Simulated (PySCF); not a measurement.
# C6H9N: results and run times by method

C6H9N (SMILES C=CC=CC=NC) has 16 atoms, and is taken here as neutral and with spin multiplicity 1. An NMR calculation at the HSE06/pcSseg-1 level (164 basis functions) finished in 54 s in PySCF, on 1 thread of an Arm Neoverse N1. Every run below took under a minute.

Neighbour distances: C–N 1.27 to 1.42 Å, C–C 1.33 to 1.44 Å, C–H 1.08 to 1.10 Å. NMR calculations, computed with PySCF 2.14.0 (with in-house routines). Settings: density fitting.

| Method | Basis | Mean C shielding (ppm) | Mean H shielding (ppm) | HOMO–LUMO gap (eV) | Wall time | Hardware | Notes |
| --- | --- | --- | --- | --- | --- | --- | --- |
| KT2 | 6-31++G** (180 functions) | 84.9 | 26.02 | 3.01 | 29 s | 1 thread, AMD EPYC 7R13 (Zen 3) |  |
| HSE06 | pcSseg-1 (164 functions) | 57.3 | 25.86 | 4.06 | 54 s | 1 thread, Arm Neoverse N1 |  |
| PBE0 | pcSseg-1 (164 functions) | 58.2 | 25.84 | 4.81 | 17 s | 1 thread, AMD EPYC 7R13 (Zen 3) | also field gradients and a triplet excitation |

No ratio to KT2/6-31++G** is drawn for HSE06/pcSseg-1 or PBE0/pcSseg-1, since the runs differ in hardware or settings.

Each time is the wall time of a single run on a shared host, where other jobs can slow it. Results belong to these settings; their convergence is not shown here.
